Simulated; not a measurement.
The cost of calculations on C3H5ClOSi

C3H5ClOSi has 11 atoms, and is taken here with a charge of −1 and with spin multiplicity 2. A run at the BHLYP-D4/aug-cc-pVTZ level (399 basis functions) needed 73 s, on 4 threads of an Arm Neoverse V1. Every run below took under five minutes.

Neighbour distances include: Si–Cl 2.06 Å, Si–O 1.63 Å, Si–C 1.82 Å, C–C 1.30 to 1.52 Å. Single point, computed with an electronic-structure code. Settings: def2-SVP (117 functions); unrestricted. BLYP took 3.3 s on 4 threads of an Arm Neoverse V1. Result: energy −941.73347 hartree.

Another geometry was used too. Neighbour distances include: Si–Cl 2.01 Å, Si–O 1.74 Å, Si–C 2.04 Å, C–C 1.14 to 1.28 Å. No bond of normal length joins C3H4ClOSi and H, which come within 1.50 Å. The geometry need not be a minimum. Single point with forces, computed with an electronic-structure code. Settings: aug-cc-pVTZ (399 functions); unrestricted; density fitting. BHLYP-D4 took 73 s on 4 threads of an Arm Neoverse V1. Result: energy −942.04225 hartree.

The BHLYP-D4/aug-cc-pVTZ run was launched with:
    dft run in.yaml --threads 4 --pin off --events-out ev --progress --plain --max-ram 10444MiB

Each time is the wall time of a single run on a shared host, where other jobs can slow it. The program was a development build of December 2026, and later builds may differ in speed. Unless noted, its times include a search for a lower state from other starts. The results hold for the settings shown, and need not be converged.
